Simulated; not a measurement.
# Timings for MgSiH4O2: PBE and PBE0

MgSiH4O2 has 8 atoms, and is taken here as neutral and with spin multiplicity 1. A geometry optimisation at the PBE0-D4/def2-SVP level (84 basis functions) needed 72 s, on 1 thread of an Intel Xeon Platinum 8375C (Ice Lake). Every run below took under five minutes.

Neighbour distances at the start include: Mg–Si 2.90 Å, Si–O 1.62 Å, Mg–O 1.95 to 1.98 Å, Si–H 1.46 to 1.52 Å. Geometry optimisations, computed with an electronic-structure code. Settings: def2-SVP (84 functions).
- PBE-D4: 12 s on 4 threads of an Arm Neoverse V1; energy −641.82524 hartree, dipole 2.03 D
- PBE0-D4: 72 s on 1 thread of an Intel Xeon Platinum 8375C (Ice Lake); energy −641.87582 hartree, dipole 2.05 D

No ratio is drawn from the two times, since the runs differ in hardware and settings.

The PBE0-D4 run was launched with `dft run input.yaml --threads 1 --pin off --max-ram 2048MiB --backend cpu --events-out ev --progress --plain --runs-dir out`.

Times are wall-clock times, each measured once on a shared host, where other jobs can slow it. The program was a development build of December 2026, and later builds may differ in speed. Unless noted, its times include a search for a lower state from other starts. The results hold for the settings shown, and need not be converged.
